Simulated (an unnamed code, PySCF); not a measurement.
# What r²SCAN and CCSD(T) cost for C5H9P

C5H9P (SMILES CC1=CCPC1) has 15 atoms, and is taken here as neutral and with spin multiplicity 1. A run at the CCSD(T)/def2-SVP level (133 basis functions) needed 16 s in the unnamed code, on 4 threads of an Arm Neoverse V1.

Neighbour distances: C–P 1.89 to 1.90 Å, C–C 1.35 to 1.52 Å, P–H 1.44 Å, C–H 1.10 to 1.11 Å. Single points, run with the unnamed code. Each one ran with 4 threads of an Arm Neoverse V1.

| Method | Basis | Energy (hartree) | Correlation energy (hartree) | Wall time | Notes |
| --- | --- | --- | --- | --- | --- |
| MP2 | def2-TZVPP (323 functions) | −536.36825 | −0.98885 | 7.8 s | 10 frozen orbitals |
| CCSD(T) | def2-SVP (133 functions) | −535.95942 | −0.90893 | 16 s | 10 frozen orbitals |

No ratio is drawn from the two times, since the runs differ in settings.

Another geometry was used too. Neighbour distances: C–P 1.86 to 1.87 Å, C–C 1.32 to 1.51 Å, P–H 1.41 Å, C–H 1.08 to 1.10 Å. NMR calculation with field gradients, run with PySCF 2.14.0 (with in-house routines). Settings: pcSseg-1 (154 functions); density fitting; PBE0. Result: mean C shielding 112.0 ppm, mean H shielding 28.94 ppm, HOMO–LUMO gap 7.19 eV.

Another geometry was used too. Neighbour distances: C–P 1.87 Å, C–C 1.32 to 1.51 Å, P–H 1.41 Å, C–H 1.08 to 1.10 Å. Single point, run with the unnamed code. Settings: def2-SVP (133 functions); no search from other starts. r²SCAN-D4 took 1.6 s on 4 threads of an Arm Neoverse V1. Result: energy −536.88805 hartree.

The CCSD(T)/def2-SVP run was launched with `dft run input.yaml --threads 4 --pin off --max-ram 7830MiB --events-out events.jsonl --progress --plain --runs-dir runs`.

Times are wall-clock times, each measured once on a shared host, where other jobs can slow it. The unnamed code was a development build of December 2026, and later builds may differ in speed. Unless noted, its times include a search for a lower state from other starts. Results belong to these settings; their convergence is not shown here.
